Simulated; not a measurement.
# Timings for Si3H6: HF and r²SCAN

Si3H6 (SMILES [SiH][SiH2][SiH3]) has 9 atoms, and is taken here as neutral and with spin multiplicity 3, which need not be its ground state. A run at the r²SCAN-D4/def2-SVP level (84 basis functions) finished in 2.2 s, on 2 threads of an Arm Neoverse V2.

Neighbour distances: Si–Si 2.26 to 2.31 Å, Si–H 1.46 to 1.49 Å. Single points, run with an electronic-structure code. Settings: unrestricted. Each one ran with 2 threads of an Arm Neoverse V2.

| Method | Basis | Energy (hartree) | Wall time | Notes |
| --- | --- | --- | --- | --- |
| r²SCAN-D4 | def2-SVP (84 functions) | −871.62876 | 2.2 s | no search from other starts |
| HF | STO-3G (33 functions) | −860.22340 | 0.12 s |  |

No ratio is drawn from the two times, since the runs differ in settings.

The r²SCAN-D4/def2-SVP run was launched with `dft run input.yaml --threads 2 --pin off --max-ram 4350MiB --events-out events.jsonl --progress --plain --runs-dir runs`.

Each time is the wall time of a single run on a shared host, where other jobs can slow it. The program was a development build of December 2026, and later builds may differ in speed. Unless noted, its times include a search for a lower state from other starts. The results hold for the settings shown, and need not be converged.
